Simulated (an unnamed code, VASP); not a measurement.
# What r²SCAN cost for LaBiO3

The system is a crystal of composition LaBiO3. A relaxation of cell and atoms at the r²SCAN+rVV10 level (10 atoms, 6×6×6 k mesh) finished in 60 s in the unnamed code, on 4 threads of an Arm Neoverse V1.

Starting cell: 10 atoms, space group I4/mcm, edges of 6.156 Å, angles of 120°, 120° and 89.9°, 16.49 Å³ per atom. Relaxation of cell and atoms, computed with the unnamed code. Settings: plane waves to 500 eV with PAW; a 6×6×6 k mesh; no spin polarisation. r²SCAN+rVV10 took 60 s on 4 threads of an Arm Neoverse V1. Result: relaxed volume 16.58 Å³/atom, gap 0.06 eV.

Starting cell: 10 atoms, space group I4/mcm, edges of 6.277 Å, angles of 120.2°, 120.2° and 89.7°, 17.44 Å³ per atom. Relaxation of cell and atoms, run with VASP 6.6.1. Settings: plane waves to 600 eV with PAW (Bi_d, La, O); a 6×6×6 k mesh; no spin polarisation. PBEsol result: relaxed volume 16.47 Å³/atom, no gap.

The r²SCAN+rVV10 run was launched with `dft run input.yaml --threads 4 --pin off --max-ram 4608MiB --backend cpu --events-out ev --progress --plain --runs-dir out`.

Times are wall-clock times, each measured once on a host shared with other jobs, which makes it rough. The unnamed code was a development build of December 2026, and later builds may differ in speed. Gaps are read on the k mesh, which can miss the band edges. The results hold for the settings shown, and need not be converged.
